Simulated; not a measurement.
# What r²SCAN and PBE0 cost for C3H3BO

C3H3BO (SMILES CC#CB=O) has 8 atoms, and is taken here as neutral and with spin multiplicity 3, which need not be its ground state. A run at the PBE0/def2-TZVPD level (215 basis functions) needed 3.8 min, on 1 thread of an Arm Neoverse V1. Every run below took under five minutes.

Neighbour distances: B–O 1.21 Å, C–C 1.22 to 1.45 Å, B–C 1.48 Å, C–H 1.10 Å. Single point, run with an electronic-structure code. Settings: def2-TZVPD (215 functions); unrestricted. PBE0 took 3.8 min on 1 thread of an Arm Neoverse V1. Result: energy −215.84937 hartree.

Another geometry was used too. Neighbour distances: B–O 1.19 Å, C–C 1.21 to 1.44 Å, B–C 1.48 Å, C–H 1.09 Å. Single point, run with an electronic-structure code. Settings: def2-SVP (85 functions); unrestricted; no search from other starts. r²SCAN-D4 took 44 s on 1 thread of an Arm Neoverse V1. Result: energy −215.73883 hartree.

The PBE0/def2-TZVPD run was launched with `dft run input.yaml --threads 1 --pin off --max-ram 2610MiB --events-out events.jsonl --progress --plain --runs-dir runs`.

Times are wall-clock times, each measured once on a shared host, where other jobs can slow it. The times of the program are those of a development build of December 2026. Unless noted, its times include a search for a lower state from other starts. Results belong to these settings; their convergence is not shown here.
